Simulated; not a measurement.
# Ga47N48: results and run times by method

The system is a supercell of composition Ga47N48 with a charge of −1 per cell. A run at the HSE06 level (95 atoms, 1×1×1 shifted k mesh) took 94 s, on one NVIDIA H100 GPU and 4 threads of an AMD EPYC 7R13 (Zen 3), building on an earlier run. Every run below took under five minutes.

Cell: 95 atoms, edges of 11.150, 11.150 and 10.487 Å, angles of 90°, 90° and 120°, 11.88 Å³ per atom. Single points with forces, run with an electronic-structure code. Settings: a 1×1×1 shifted k mesh; no spin polarisation. Each one ran with one NVIDIA H100 GPU and 4 threads of an AMD EPYC 7R13 (Zen 3).

| Method | Basis | Gap (eV) | Largest force (eV/Å) | Wall time | Notes |
| --- | --- | --- | --- | --- | --- |
| PBE | PAW (an earlier set), 420 eV | none | 0.004 | 3.0 s | started from an earlier run |
| r²SCAN | PAW (an earlier set), 500 eV | none | 0.205 | 5.5 s |  |
| HSE06 | PAW (an earlier set), 420 eV | 0.26 | 0.204 | 94 s | started from an earlier run; also populations and analysis of states |

No ratio to PBE is drawn for r²SCAN or HSE06, since the runs differ in settings. HSE06 gives a gap of 0.26 eV where PBE gives none. At one k point in this cell, the results of HSE06 may be off.

Times are wall-clock times, each measured once on a shared host, where other jobs can slow it. Other jobs may have used the GPU too. The times of the program are those of a development build of December 2026. Gaps lie between the cell's highest filled and lowest empty level on the k mesh. The 1×1×1 mesh is coarse, and a denser one would cost more. Results belong to these settings; their convergence is not shown here.
